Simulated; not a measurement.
# CH6O2Si2 at 8 levels of theory: results, times and hardware

CH6O2Si2 has 11 atoms, and is taken here as neutral and with spin multiplicity 1. A run at the CCSD(T)/def2-TZVPP level (261 basis functions) needed 2.1 min, on 4 threads of an Arm Neoverse V2. Every run below took under five minutes.

Neighbour distances include: Si–O 1.67 Å, Si–C 1.91 to 2.17 Å, C–O 1.44 Å, Si–H 1.48 to 1.49 Å. Single points, run with an electronic-structure code. Each run used 4 threads of an Arm Neoverse V2.

| Method | Basis | Energy (hartree) | Correlation energy (hartree) | HOMO–LUMO gap (eV) | Dipole (D) | Wall time | Notes |
| --- | --- | --- | --- | --- | --- | --- | --- |
| PBE-D4 | def2-TZVPP (261 functions) | −770.76460 | – | 4.48 | 0.49 | 2.1 s | also forces |
| r²SCAN-D4 | def2-TZVPP (261 functions) | −771.12633 | – | 5.15 | 0.47 | 4.4 s | also forces |
| B3LYP-D4 | def2-TZVPP (261 functions) | −771.33537 | – | 6.39 | 0.46 | 4.1 s | also forces |
| PBE0-D4 | def2-TZVPP (261 functions) | −770.82683 | – | 6.81 | – | 2.5 s |  |
| ωB97X-V | def2-TZVPP (261 functions) | −771.12553 | – | 11.29 | – | 7.0 s |  |
| B2PLYP | def2-TZVPP (261 functions) | −770.90177 | – | – | – | 4.4 s | 13 frozen orbitals |
| MP2 | def2-QZVPP (491 functions) | −770.05961 | −0.94042 | – | – | 19 s | 13 frozen orbitals |
| CCSD(T) | def2-TZVPP (261 functions) | −770.04182 | −0.95013 | – | – | 2.1 min | 13 frozen orbitals |

With matching settings and hardware, r²SCAN-D4/def2-TZVPP took about 2.1 times as long as PBE-D4/def2-TZVPP, and B3LYP-D4/def2-TZVPP about 1.9 times. No ratio to PBE-D4/def2-TZVPP is drawn for the other higher levels, since the runs differ in settings.

The CCSD(T)/def2-TZVPP run was launched with `dft run in.yaml --threads 4 --pin off --events-out ev --progress --plain --max-ram 10444MiB`.

Times are wall-clock times, each measured once on a host shared with other jobs, which makes it rough. The program was a development build of December 2026, and later builds may differ in speed. Unless noted, its times include a search for a lower state from other starts. Results belong to these settings; their convergence is not shown here.
